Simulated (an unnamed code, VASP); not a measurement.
# How long does HSE06 take for ZnC63?

The system is a supercell of composition ZnC63. A run at the HSE06 level (64 atoms, 1×1×1 shifted k mesh) finished in 1.9 min in the unnamed code, on 7 threads of an Arm Neoverse V2.

Cell: 64 atoms, edges of 7.108 Å, angles of 90°, 5.61 Å³ per atom. Single point with forces, populations and analysis of states, run with the unnamed code. Settings: plane waves to 420 eV with PAW; a 1×1×1 shifted k mesh; spin-polarised; symmetry off. HSE06 took 1.9 min on 7 threads of an Arm Neoverse V2. Result: largest force 0.247 eV/Å.

At one k point in this cell, the results of HSE06 may be off.

The cell is the same as above. Single point with forces, stress and populations, computed with VASP 6.6.1. Settings: plane waves to 520 eV with PAW (C, Zn); a 1×1×1 shifted k mesh; spin-polarised; symmetry off; PBEsol. Result: pressure 13.4 GPa, largest force 0.056 eV/Å, net moment 1.99 μB.

The HSE06 run was launched with `dft run in.yaml --threads 7 --pin off --max-ram 13300MiB --runs-dir r --events-out ev --progress --plain`.

Each time is the wall time of a single run on a shared host, where other jobs can slow it. The unnamed code was a development build of December 2026, and later builds may differ in speed. With spin, its times can include a search for a lower state. The 1×1×1 mesh is coarse, and a denser one would cost more. The results hold for the settings shown, and need not be converged.
